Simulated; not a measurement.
Cs2S3 at 3 levels of theory: results, times and hardware

The system is a crystal of composition Cs2S3. A run at the PBE0 level (10 atoms, 4×4×4 k mesh) needed 1.8 min, on 4 threads of an AMD EPYC 9R45 (Zen 5).

Starting cell: 10 atoms, space group Cmc2_1, edges of 6.692, 6.692 and 8.111 Å, angles of 90°, 90° and 109.6°, 34.21 Å³ per atom. Relaxations of cell and atoms, computed with an electronic-structure code. Settings: no spin polarisation.

Method  Basis                         k mesh  Relaxed volume (Å³/atom)  Gap (eV)  Wall time  Hardware
PBE     PAW, 420 eV                   4×4×2   36.83                     1.36      99 s       1 thread, Arm Neoverse V2
r²SCAN  PAW (an earlier set), 500 eV  4×4×4   35.17                     1.67      47 s       4 threads, AMD EPYC 9R45 (Zen 5)

No ratio is drawn from the two times, since the runs differ in hardware and settings.

Another cell: 10 atoms, space group Cmc2_1, edges of 6.771, 6.771 and 8.189 Å, angles of 90°, 90° and 110.5°, 35.17 Å³ per atom. Single point with forces, stress, DOS, Bader charges, populations and fields on a grid, run with an electronic-structure code. Settings: plane waves to 420 eV with PAW (an earlier set); a 4×4×4 k mesh; no spin polarisation. PBE0 took 1.8 min on 4 threads of an AMD EPYC 9R45 (Zen 5). Result: gap 3.17 eV, pressure 0.0 GPa, largest force 0.211 eV/Å.

The PBE0 run was launched with:
    dft run input.yaml --threads 4 --pin off --max-ram 10240MiB --backend cpu --events-out ev --progress --plain --runs-dir out

Times are wall-clock times, each measured once on a shared host, where other jobs can slow it. The program was a development build of December 2026, and later builds may differ in speed. Gaps are read on the k mesh, which can miss the band edges. Results belong to these settings; their convergence is not shown here.
